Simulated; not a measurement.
# CH2FSi at 6 levels of theory: results, times and hardware

CH2FSi has 5 atoms, and is taken here as neutral and with spin multiplicity 2. A run at the CCSD(T)/def2-TZVPP level (132 basis functions) took 39 s, on 2 threads of an Arm Neoverse V2. Every run below took under a minute.

Neighbour distances: Si–F 1.62 Å, Si–C 1.85 Å, C–H 1.09 Å. Single points, run with an electronic-structure code. Settings: def2-TZVPP (132 functions); unrestricted. Hardware for each run: 2 threads of an Arm Neoverse V2.
- PBE-D4: 2.8 s; energy −428.37777 hartree
- r²SCAN-D4: 7.0 s; energy −428.58161 hartree
- B3LYP-D4: 3.0 s; energy −428.70272 hartree
- PBE0-D4: 3.0 s; energy −428.40701 hartree
- ωB97M-V: 9.0 s; energy −428.61205 hartree
- CCSD(T) (7 frozen orbitals): 39 s; energy −427.98835 hartree, correlation energy −0.53044 hartree

No ratio to PBE-D4 is drawn for the higher levels, because of different settings or searches for a lower state. ⟨S²⟩ of the unrestricted determinant reaches 1.00, against 0.75 for a pure spin state.

The CCSD(T) run was launched with `dft run in.yaml --threads 2 --pin off --events-out ev --progress --plain --max-ram 4352MiB`.

Each time is the wall time of a single run on a shared host, where other jobs can slow it. The times of the program are those of a development build of December 2026. Unless noted, its times include a search for a lower state from other starts. The results hold for the settings shown, and need not be converged.
